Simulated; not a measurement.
# LiSiSeI: results and run times by method

LiSiSeI has 4 atoms, and is taken here as neutral and with spin multiplicity 1. A run at the CCSD(T)/def2-SVP level (85 basis functions) needed 11 s, on 1 thread of an Intel Xeon at 2.7 GHz. Every run below took under a minute.

Neighbour distances: Si–I 2.84 Å, Li–I 2.70 Å, Si–Se 2.20 Å, Li–Se 2.41 Å. Single points, run with an electronic-structure code. Settings: def2-SVP (85 functions); core potential. Each run used 1 thread of an Intel Xeon at 2.7 GHz.

| Method | Energy (hartree) | Correlation energy (hartree) | Wall time | Notes |
| --- | --- | --- | --- | --- |
| BLYP-D3(BJ) | −2995.99688 | – | 2.7 s |  |
| PBE-D4 | −2995.46663 | – | 2.6 s |  |
| B97M-V | −2995.49830 | – | 9.3 s |  |
| HF | −2992.60909 | – | 2.2 s |  |
| B3LYP | −2996.15290 | – | 3.9 s |  |
| HSE06-D3(BJ)-ATM | −2995.59168 | – | 3.9 s |  |
| ωB97M-V | −2995.82917 | – | 14 s |  |
| B2PLYP | −2995.18775 | – | 5.4 s | 18 frozen orbitals |
| MP2 | −2993.04621 | −0.43712 | 3.3 s | 18 frozen orbitals |
| RPA@PBE | −2993.24479 | −0.67078 | 3.9 s | 18 frozen orbitals |
| CCSD(T) | −2993.07816 | −0.46907 | 11 s | 18 frozen orbitals |

On like hardware and at like settings, ωB97M-V took about 5.1 times as long as PBE-D4, B2PLYP about 2.0 times and RPA@PBE about 1.5 times. No ratio to PBE-D4 is drawn for B97M-V, MP2 or CCSD(T), because of different settings or searches for a lower state. MP2 gives 93 % of the correlation energy of CCSD(T).

The CCSD(T) run was launched with `dft run job.yaml --threads 1 --pin off --max-ram 2610MiB --events-out events.jsonl --progress --plain --runs-dir runs`.

Times are wall-clock times, each measured once on a host shared with other jobs, which makes it rough. The program was a development build of December 2026, and later builds may differ in speed. Unless noted, its times include a search for a lower state from other starts. The results hold for the settings shown, and need not be converged.
